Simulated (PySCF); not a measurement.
# The cost of calculations on C6H8O2

C6H8O2 (SMILES C=CC(=O)OC1CC1) has 16 atoms, and is taken here as neutral and with spin multiplicity 1. An NMR calculation at the HSE06/pcSseg-1 level (176 basis functions) finished in 25 s in PySCF, on 1 thread of an AMD EPYC 9R45 (Zen 5).

Neighbour distances: C–O 1.21 to 1.41 Å, C–C 1.32 to 1.50 Å, C–H 1.08 Å. NMR calculations, computed with PySCF 2.14.0 (with in-house routines). Settings: pcSseg-1 (176 functions); density fitting. Hardware for each run: 1 thread of an AMD EPYC 9R45 (Zen 5).

| Method | Mean C shielding (ppm) | Mean H shielding (ppm) | HOMO–LUMO gap (eV) | Wall time | Notes |
| --- | --- | --- | --- | --- | --- |
| HSE06 | 100.5 | 28.25 | 5.71 | 25 s |  |
| PBE0 | 101.4 | 28.24 | 6.49 | 17 s | also field gradients and fields on a grid |
| WP04 | 88.6 | 28.63 | 5.49 | 17 s | also field gradients and fields on a grid |

No ratio to HSE06 is drawn for PBE0 or WP04, since the runs differ in settings.

Each time is the wall time of a single run on a shared host, where other jobs can slow it. The results hold for the settings shown, and need not be converged.
